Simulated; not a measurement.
# What PBE and CCSD(T) cost for CH6BrN

CH6BrN has 9 atoms, and is taken here as neutral and with spin multiplicity 1. A run at the CCSD(T)/def2-TZVPPD level (233 basis functions) took 2.5 min, on 4 threads of an Arm Neoverse V1. Every run below took under five minutes.

Neighbour distances: C–N 1.47 Å, Br–H 1.76 Å, N–H 1.02 to 1.21 Å, C–H 1.09 Å. Single points, run with an electronic-structure code. Each run used 4 threads of an Arm Neoverse V1.

| Method | Basis | Energy (hartree) | Correlation energy (hartree) | Wall time | Notes |
| --- | --- | --- | --- | --- | --- |
| PBE-D4 | def2-TZVPPD (233 functions) | −2670.16561 | – | 2.2 s |  |
| revPBE-D4 | def2-TZVPPD (233 functions) | −2670.44186 | – | 2.1 s |  |
| B97M-V | def2-TZVPPD (233 functions) | −2670.19938 | – | 10 s |  |
| r²SCAN-D4 | def2-TZVPPD (233 functions) | −2670.60444 | – | 4.4 s |  |
| HF | STO-3G (34 functions) | −2639.24823 | – | 0.10 s |  |
| B3LYP-D4 | def2-TZVPPD (233 functions) | −2670.72149 | – | 2.9 s |  |
| HSE06-D4 | def2-TZVPPD (233 functions) | −2670.26559 | – | 2.8 s |  |
| ωB97M-V | def2-TZVPPD (233 functions) | −2670.47081 | – | 8.5 s |  |
| B2PLYP | def2-TZVPPD (233 functions) | −2670.20646 | – | 5.5 s | 11 frozen orbitals |
| MP2 | def2-QZVPPD (422 functions) | −2669.37363 | −1.04956 | 21 s | 11 frozen orbitals |
| CCSD(T) | def2-TZVPPD (233 functions) | −2669.03089 | −0.75985 | 2.5 min | 11 frozen orbitals |

At the same numerical settings on the same kind of machine, ωB97M-V/def2-TZVPPD took about 3.9 times as long as PBE-D4/def2-TZVPPD, B2PLYP/def2-TZVPPD about 2.6 times and CCSD(T)/def2-TZVPPD about 69 times. No ratio to PBE-D4/def2-TZVPPD is drawn for MP2/def2-QZVPPD, since the runs differ in settings.

The CCSD(T)/def2-TZVPPD run was launched with `dft run in.yaml --threads 4 --pin off --events-out ev --progress --plain --max-ram 9574MiB`.

Times are wall-clock times, each measured once on a host shared with other jobs, which makes it rough. The program was a development build of December 2026, and later builds may differ in speed. Unless noted, its times include a search for a lower state from other starts. The results hold for the settings shown, and need not be converged.
